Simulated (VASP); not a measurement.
# Timings for W2MoC4: PBE and r²SCAN

The system is a crystal of composition W2MoC4. A run at the r²SCAN level (7 atoms, 12×12×4 k mesh) took 18 min in VASP, with 1 MPI rank on a virtual AMD Turin.

Cell: 7 atoms, space group P-6m2, edges of 2.784, 2.784 and 10.720 Å, angles of 90°, 90° and 120°, 10.28 Å³ per atom. Single points with forces and stress, run with VASP 6.6.1. Settings: a 12×12×4 k mesh; no spin polarisation.

| Method | Basis | Gap (eV) | Pressure (GPa) | Largest force (eV/Å) | Wall time | Hardware |
| --- | --- | --- | --- | --- | --- | --- |
| PBE | PAW (C, Mo_sv, W_sv), 600 eV | none | 0.6 | 0.055 | 2.4 min | 1 MPI rank, Intel Xeon |
| r²SCAN | PAW (C, Mo_sv, W_sv), 660 eV | none | −2.3 | 0.112 | 18 min | 1 MPI rank, virtual AMD Turin |

No ratio is drawn from the two times, since the runs differ in hardware and settings. The time of r²SCAN includes a first step with PBE, which took 4.2 min. A busy host probably lengthened the run of r²SCAN.

Each step of the r²SCAN run was launched with `mpirun -np 1 vasp_std > vasp.out`.

Each time is the wall time of a single run on a shared host, where other jobs can slow it. Results belong to these settings; their convergence is not shown here.
